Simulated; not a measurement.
# What PBE and HSE06 cost for Mg15HO16

The system is a supercell of composition Mg15HO16 with a charge of +1 per cell. A run at the HSE06 level (32 atoms, 1×1×1 shifted k mesh) finished in 24 s, on one NVIDIA H100 GPU and 2 threads of an AMD EPYC 7R13 (Zen 3), building on an earlier run.

Cell: 32 atoms, edges of 7.369 Å, angles of 109.5°, 9.63 Å³ per atom. Single points with forces, run with an electronic-structure code. Settings: a 1×1×1 shifted k mesh; spin-polarised; total moment held. Hardware for each run: one NVIDIA H100 GPU and 2 threads of an AMD EPYC 7R13 (Zen 3).

| Method | Basis | Gap (eV) | Largest force (eV/Å) | Net moment (μB) | Wall time | Notes |
| --- | --- | --- | --- | --- | --- | --- |
| PBE | PAW (an earlier set), 550 eV | 0.10 | 0.012 | 2.00 | 2.8 s |  |
| r²SCAN | PAW (an earlier set), 500 eV | 0.17 | 0.400 | 2.00 | 3.4 s |  |
| HSE06 | PAW (an earlier set), 420 eV | 0.80 | 0.582 | 2.00 | 24 s | started from an earlier run; also populations, field gradients and analysis of states |

No ratio to PBE is drawn for r²SCAN or HSE06, since the runs differ in settings. At one k point in this cell, the results of HSE06 may be off. A busy host probably lengthened the runs of PBE and r²SCAN.

Times are wall-clock times, each measured once on a shared host, where other jobs can slow it. Other jobs may have used the GPU too. The program was a development build of December 2026, and later builds may differ in speed. With spin, its times can include a search for a lower state. Gaps lie between the cell's highest filled and lowest empty level on the k mesh. The 1×1×1 mesh is coarse, and a denser one would cost more. The results hold for the settings shown, and need not be converged.
